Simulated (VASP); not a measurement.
# La2SbI2: results and run times by method

The system is a crystal of composition La2SbI2. A run at the r²SCAN level (5 atoms, 6×6×4 k mesh) needed 12 min in VASP, with 1 MPI rank on an Intel Xeon Platinum 8488C (Sapphire Rapids).

Cell: 5 atoms, space group P-3m1, edges of 4.580, 4.580 and 11.236 Å, angles of 90°, 90° and 120°, 40.82 Å³ per atom. Single points with forces and stress, run with VASP 6.6.1. Settings: a 6×6×4 k mesh; no spin polarisation. Hardware for each run: 1 MPI rank on an Intel Xeon Platinum 8488C (Sapphire Rapids).
- PBE (plane waves to 500 eV with PAW (I, La, Sb); also fields on a grid): 1.9 min; no gap, pressure 0.1 GPa, largest force 0.045 eV/Å
- r²SCAN (plane waves to 550 eV with PAW (I, La, Sb)): 12 min; no gap, pressure 0.0 GPa, largest force 0.026 eV/Å

No cost ratio is given, since the runs differ in settings. The time of r²SCAN includes a first step with PBE, which took 2.5 min. A busy host probably lengthened the run of r²SCAN.

Each step of the r²SCAN run was launched with `mpirun -np 1 vasp_std > vasp.out`.

Each time is the wall time of a single run on a host shared with other jobs, which makes it rough. Results belong to these settings; their convergence is not shown here.
